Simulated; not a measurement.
# What PBE and RPA@PBE cost for Ir4

Ir4 has 4 atoms, and is taken here with a charge of +1 and with spin multiplicity 6, which need not be its ground state. A run at the RPA@PBE/def2-TZVP level (160 basis functions) took 16 s, on 4 threads of an Arm Neoverse V1, building on an earlier run. Every run below took under five minutes.

Neighbour distances: Ir–Ir 2.41 to 3.02 Å. Single points, run with an electronic-structure code. Settings: def2-TZVP (160 functions); unrestricted; no search from other starts; core potential; started from an earlier run. Each one ran with 4 threads of an Arm Neoverse V1.

| Method | Energy (hartree) | Correlation energy (hartree) | Wall time | Notes |
| --- | --- | --- | --- | --- |
| LDA | −416.54428 | – | 4.5 s |  |
| PBE-D4 | −417.32731 | – | 9.5 s |  |
| B97M-V | −417.01164 | – | 1.8 min |  |
| r²SCAN-D4 | −417.29296 | – | 46 s |  |
| PBE0-D4 | −417.02741 | – | 29 s |  |
| PBE-QIDH | −416.30795 | – | 1.9 min | no frozen orbitals |
| MP2 | −415.16644 | −1.61089 | 26 s | no frozen orbitals |
| RPA@PBE | −415.70012 | −2.47118 | 16 s | no frozen orbitals |

No ratio to PBE-D4 is drawn for the higher levels, because of a start from an earlier run. ⟨S²⟩ of the unrestricted determinant reaches 10.81, against 8.75 for a pure spin state.

The RPA@PBE run was launched with `dft run in.yaml --threads 4 --pin off --events-out ev --progress --plain --max-ram 3916MiB`.

Times are wall-clock times, each measured once on a host shared with other jobs, which makes it rough. The times of the program are those of a development build of December 2026. Results belong to these settings; their convergence is not shown here.
